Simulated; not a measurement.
# What HF and r²SCAN cost for C5H4Cl2O

C5H4Cl2O (SMILES O=CC=C(Cl)C=CCl) has 12 atoms, and is taken here as neutral and with spin multiplicity 1. A run at the r²SCAN-D4/def2-SVP level (140 basis functions) needed 0.94 s, on 4 threads of an Intel Xeon 6975P-C (Granite Rapids). Every run below took under ten seconds.

Neighbour distances: C–Cl 1.70 to 1.72 Å, C–O 1.21 Å, C–C 1.34 to 1.45 Å, C–H 1.08 to 1.11 Å. Single points, computed with an electronic-structure code. Each run used 4 threads of an Intel Xeon 6975P-C (Granite Rapids).

| Method | Basis | Energy (hartree) | Wall time | Notes |
| --- | --- | --- | --- | --- |
| r²SCAN-D4 | def2-SVP (140 functions) | −1187.81573 | 0.94 s | no search from other starts |
| HF | STO-3G (52 functions) | −1172.23249 | 0.18 s |  |

No cost ratio is given, since the runs differ in settings.

The r²SCAN-D4/def2-SVP run was launched with `dft run input.yaml --threads 4 --pin off --max-ram 7830MiB --events-out events.jsonl --progress --plain --runs-dir runs`.

Each time is the wall time of a single run on a host shared with other jobs, which makes it rough. The times of the program are those of a development build of December 2026. Unless noted, its times include a search for a lower state from other starts. Results belong to these settings; their convergence is not shown here.
